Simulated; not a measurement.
# C2H11NSi2 at 2 levels of theory: results, times and hardware

C2H11NSi2 (SMILES C[SiH]([SiH3])CN) has 16 atoms, and is taken here as neutral and with spin multiplicity 1. A run at the r²SCAN-D4/def2-SVP level (133 basis functions) needed 1.3 s, on 2 threads of an Intel Xeon 6975P-C (Granite Rapids).

Neighbour distances include: Si–Si 2.32 Å, Si–C 1.91 to 1.93 Å, C–N 1.46 Å, Si–H 1.46 to 1.48 Å. Single points, run with an electronic-structure code. Hardware for each run: 2 threads of an Intel Xeon 6975P-C (Granite Rapids).
- r²SCAN-D4 (def2-SVP, 133 functions; no search from other starts): 1.3 s; energy −716.13820 hartree, HOMO–LUMO gap 4.81 eV
- HF (STO-3G, 44 functions): 0.18 s; energy −706.18628 hartree

No ratio is drawn from the two times, since the runs differ in settings.

The r²SCAN-D4/def2-SVP run was launched with `dft run input.yaml --threads 2 --pin off --max-ram 5220MiB --events-out events.jsonl --progress --plain --runs-dir runs`.

Times are wall-clock times, each measured once on a shared host, where other jobs can slow it. The times of the program are those of a development build of December 2026. Unless noted, its times include a search for a lower state from other starts. The results hold for the settings shown, and need not be converged.
